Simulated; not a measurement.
# C3H4F3N: results and run times by method

C3H4F3N (SMILES NCC(F)=C(F)F) has 11 atoms, and is taken here as neutral and with spin multiplicity 1. A run at the r²SCAN-D4/def2-SVP level (118 basis functions) finished in 2.2 s, on 2 threads of an Intel Xeon Platinum 8259CL (Cascade Lake). Every run below took under ten seconds.

Neighbour distances include: C–F 1.32 to 1.35 Å, C–N 1.45 Å, C–C 1.33 to 1.51 Å, N–H 1.01 Å. Single points, run with an electronic-structure code. Each one ran with 2 threads of an Intel Xeon Platinum 8259CL (Cascade Lake).
- r²SCAN-D4 (def2-SVP, 118 functions; no search from other starts): 2.2 s; energy −470.37181 hartree
- HF (STO-3G, 39 functions): 0.32 s; energy −462.34011 hartree

No ratio is drawn from the two times, since the runs differ in settings.

The r²SCAN-D4/def2-SVP run was launched with `dft run input.yaml --threads 2 --pin off --max-ram 4350MiB --events-out events.jsonl --progress --plain --runs-dir runs`.

Times are wall-clock times, each measured once on a shared host, where other jobs can slow it. The times of the program are those of a development build of December 2026. Unless noted, its times include a search for a lower state from other starts. Results belong to these settings; their convergence is not shown here.
